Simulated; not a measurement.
# What PBE and CCSD(T) cost for In2As

In2As has 3 atoms, and is taken here as neutral and with spin multiplicity 2. A run at the CCSD(T)/def2-SVP level (84 basis functions) finished in 8.5 s, on 2 threads of an Arm Neoverse V2, building on an earlier run. Every run below took under a minute.

Neighbour distances: In–As 2.70 Å. Single points, run with an electronic-structure code. Settings: unrestricted; no search from other starts. Each run used 2 threads of an Arm Neoverse V2.

| Method | Basis | Energy (hartree) | Correlation energy (hartree) | Dipole (D) | Wall time | Notes |
| --- | --- | --- | --- | --- | --- | --- |
| PBE-D4 | def2-TZVP (148 functions) | −2615.87516 | – | 1.59 | 9.0 s | core potential; started from an earlier run; also forces |
| B97M-V | def2-TZVP (148 functions) | −2615.77524 | – | – | 45 s | core potential; started from an earlier run |
| r²SCAN-D4 | def2-TZVP (148 functions) | −2616.32360 | – | – | 23 s | core potential; started from an earlier run |
| HF | STO-3G (72 functions) | −13574.99146 | – | – | 4.8 s |  |
| HSE06-D4 | def2-TZVP (148 functions) | −2615.92730 | – | – | 8.5 s | core potential; started from an earlier run |
| LC-ωPBE | def2-TZVP (148 functions) | −2615.90693 | – | – | 13 s | core potential; started from an earlier run |
| PBE0-D4 | def2-TZVP (148 functions) | −2615.92690 | – | – | 9.0 s | core potential; started from an earlier run |
| PBE-QIDH | def2-TZVP (148 functions) | −2615.17597 | – | – | 12 s | 17 frozen orbitals; core potential; started from an earlier run |
| MP2 | def2-TZVP (148 functions) | −2613.45381 | −0.76815 | – | 6.5 s | 17 frozen orbitals; core potential; started from an earlier run |
| RPA@PBE | def2-TZVP (148 functions) | −2613.72038 | −1.09128 | – | 8.5 s | 17 frozen orbitals; core potential; started from an earlier run |
| CCSD(T) | def2-SVP (84 functions) | −2612.77381 | −0.37685 | – | 8.5 s | 17 frozen orbitals; core potential; started from an earlier run |

No ratio to PBE-D4/def2-TZVP is drawn for the higher levels, since the runs differ in settings. ⟨S²⟩ of the unrestricted determinant reaches 0.93, against 0.75 for a pure spin state.

The CCSD(T)/def2-SVP run was launched with `dft run in.yaml --threads 2 --pin off --events-out ev --progress --plain --max-ram 4352MiB`.

Times are wall-clock times, each measured once on a shared host, where other jobs can slow it. The times of the program are those of a development build of December 2026. The results hold for the settings shown, and need not be converged.
